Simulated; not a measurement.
Timings for BGeSiH5Cl2: PBE, CCSD(T) and more

BGeSiH5Cl2 (SMILES [SiH3][GeH]([Cl])[BH]Cl) has 10 atoms, and is taken here as neutral and with spin multiplicity 1. A run at the CCSD(T)/def2-TZVPP level (275 basis functions) took 3.5 s, on one NVIDIA H100 GPU and 2 threads of an AMD EPYC 7R13 (Zen 3). Every run below took under ten seconds.

Neighbour distances include: Ge–Cl 2.17 Å, Ge–Si 2.39 Å, B–Ge 2.06 Å, B–Cl 1.73 Å. Single points, run with an electronic-structure code. Each one ran with one NVIDIA H100 GPU and 2 threads of an AMD EPYC 7R13 (Zen 3).

Method     Basis                       Energy (hartree)  Correlation energy (hartree)  HOMO–LUMO gap (eV)  Dipole (D)  Wall time  Notes
PBE-D4     def2-TZVPP (275 functions)  −3313.98073       –                             3.18                2.12        1.8 s      also forces
r²SCAN-D4  def2-TZVPP (275 functions)  −3314.75202       –                             3.69                2.30        2.3 s      also forces
PBE0-D4    def2-TZVPP (275 functions)  −3314.14805       –                             5.24                –           1.7 s
ωB97M-V    def2-TZVPP (275 functions)  −3314.65612       –                             9.25                2.34        2.9 s      also forces
ωB97X-V    def2-TZVPP (275 functions)  −3314.48816       –                             9.64                –           2.3 s
B2PLYP     def2-TZVPP (275 functions)  −3314.08331       –                             –                   –           2.1 s      25 frozen orbitals
MP2        def2-QZVPP (506 functions)  −3312.26202       −1.17389                      –                   –           3.9 s      25 frozen orbitals
CCSD(T)    def2-TZVPP (275 functions)  −3311.97099       −0.95971                      –                   –           3.5 s      25 frozen orbitals

No ratio to PBE-D4/def2-TZVPP is drawn for the higher levels, because of different settings or a GPU on a shared host.

The CCSD(T)/def2-TZVPP run was launched with:
    dft run in.yaml --threads 2 --pin off --events-out ev --progress --plain --max-ram 31744MiB --backend cuda --devices 0, --max-vram 18GiB

Each time is the wall time of a single run on a shared host, where other jobs can slow it. Other jobs may have used the GPU too. The program was a development build of December 2026, and later builds may differ in speed. Unless noted, its times include a search for a lower state from other starts. Results belong to these settings; their convergence is not shown here.
